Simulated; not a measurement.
# How long does B2PLYP take for MgBH2?

MgBH2 has 4 atoms, and is taken here with a charge of +1 and with spin multiplicity 3, which need not be its ground state. A run at the B2PLYP/def2-QZVPP level (180 basis functions) took 9.0 s, on 1 thread of an Arm Neoverse V1. Every run below took under a minute.

Neighbour distances: Mg–B 2.20 Å, Mg–H 1.70 Å, B–H 1.19 Å. Single points, run with an electronic-structure code. Settings: def2-QZVPP (180 functions); unrestricted. Each one ran with 1 thread of an Arm Neoverse V1.

| Method | Energy (hartree) | Wall time | Notes |
| --- | --- | --- | --- |
| BLYP | −225.66551 | 6.5 s |  |
| PBE | −225.49444 | 7.0 s |  |
| B97M-V | −225.63270 | 23 s |  |
| r²SCAN | −225.62152 | 14 s |  |
| HF | −225.03919 | 7.5 s |  |
| B3LYP | −225.69346 | 5.5 s |  |
| PBE0 | −225.51600 | 5.5 s |  |
| ωB97M-V | −225.61899 | 14 s |  |
| B2PLYP | −225.51672 | 9.0 s | 6 frozen orbitals |

No ratio to PBE is drawn for the higher levels, because of searches for a lower state.

The B2PLYP run was launched with `dft run in.yaml --threads 1 --pin off --events-out ev --progress --plain --max-ram 2393MiB`.

Each time is the wall time of a single run on a shared host, where other jobs can slow it. The program was a development build of December 2026, and later builds may differ in speed. Unless noted, its times include a search for a lower state from other starts. Results belong to these settings; their convergence is not shown here.
